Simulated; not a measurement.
# What SVWN5 and PBE0 cost for CH9N3Zr

CH9N3Zr has 14 atoms, and is taken here with a charge of +1 and with spin multiplicity 2. A run at the PBE0/def2-SVPD level (186 basis functions) needed 20 s, on 2 threads of an Arm Neoverse V1. Every run below took under a minute.

Neighbour distances: Zr–N 2.04 Å, Zr–C 2.25 Å, N–H 1.02 Å, C–H 1.11 Å. Single point, run with an electronic-structure code. Settings: def2-SVPD (186 functions); unrestricted; core potential. PBE0 took 20 s on 2 threads of an Arm Neoverse V1. Result: energy −254.23570 hartree.

Another geometry was used too. Neighbour distances: Zr–N 2.04 Å, Zr–C 2.25 Å, N–H 1.01 Å, C–H 1.10 Å. Single point, computed with an electronic-structure code. Settings: cc-pVTZ-DK (323 functions); unrestricted. SVWN5 took 37 s on 4 threads of an Arm Neoverse V2. Result: energy −3799.95485 hartree.

The PBE0/def2-SVPD run was launched with `dft run input.yaml --threads 2 --pin off --max-ram 6090MiB --events-out events.jsonl --progress --plain --runs-dir runs`.

Times are wall-clock times, each measured once on a shared host, where other jobs can slow it. The program was a development build of December 2026, and later builds may differ in speed. Unless noted, its times include a search for a lower state from other starts. Results belong to these settings; their convergence is not shown here.
